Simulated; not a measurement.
# Ge3O3 at 3 levels of theory: results, times and hardware

Ge3O3 has 6 atoms, and is taken here with a charge of +1 and with spin multiplicity 2. A run at the CCSD(T)/def2-SVP level (138 basis functions) took 2.5 min, on 4 threads of an Arm Neoverse V1, building on an earlier run. Every run below took under five minutes.

Neighbour distances: Ge–O 1.80 Å. Single points, computed with an electronic-structure code. Settings: unrestricted; no search from other starts. Each run used 4 threads of an Arm Neoverse V1.
- PBE-D4 (def2-TZVP, 237 functions; started from an earlier run): 8.0 s; energy −6455.48935 hartree
- PBE0-D4 (def2-TZVP, 237 functions): 73 s; energy −6455.60821 hartree
- CCSD(T) (def2-SVP, 138 functions; 30 frozen orbitals; started from an earlier run): 2.5 min; energy −6450.74132 hartree, correlation energy −1.18319 hartree

No ratio to PBE-D4/def2-TZVP is drawn for PBE0-D4/def2-TZVP or CCSD(T)/def2-SVP, since the runs differ in settings.

The CCSD(T)/def2-SVP run was launched with `dft run in.yaml --threads 4 --pin off --events-out ev --progress --plain --max-ram 4787MiB`.

Times are wall-clock times, each measured once on a host shared with other jobs, which makes it rough. The times of the program are those of a development build of December 2026. Results belong to these settings; their convergence is not shown here.
